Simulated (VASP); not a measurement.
# How long does r²SCAN take for LaCuSF?

The system is a crystal of composition LaCuSF. A run at the r²SCAN level (8 atoms, 5×5×2 shifted k mesh) took 18 min in VASP, with 1 MPI rank on an AMD EPYC (Zen 5).

Cell: 8 atoms, space group P4/nmm, edges of 4.088, 4.088 and 8.712 Å, angles of 90°, 18.20 Å³ per atom. Single points with forces, stress and populations, computed with VASP 6.6.1. Settings: spin-polarised.

| Method | Basis | k mesh | Gap (eV) | Pressure (GPa) | Largest force (eV/Å) | Net moment (μB) | Wall time | Hardware | Notes |
| --- | --- | --- | --- | --- | --- | --- | --- | --- | --- |
| RPBE+U | PAW (Cu, F, La, S), 600 eV | 5×5×2 | none | 5.3 | 4.291 | 0.00 | 4.0 min | 1 MPI rank, Intel Xeon Platinum 8488C (Sapphire Rapids) | U = 6 eV on La |
| r²SCAN | PAW (Cu, F, La, S), 660 eV | 5×5×2 shifted | 0.04 | −0.7 | 3.520 | 1.69 | 18 min | 1 MPI rank, AMD EPYC (Zen 5) |  |

No cost ratio is given, since the runs differ in hardware and settings. The forces show that the atoms are well away from equilibrium. The time of r²SCAN includes a first step with PBE, which took 4.6 min.

Each step of the r²SCAN run was launched with `mpirun -np 1 vasp_std > vasp.out`.

Each time is the wall time of a single run on a host shared with other jobs, which makes it rough. Gaps are read on the k mesh, which can miss the band edges. The results hold for the settings shown, and need not be converged.
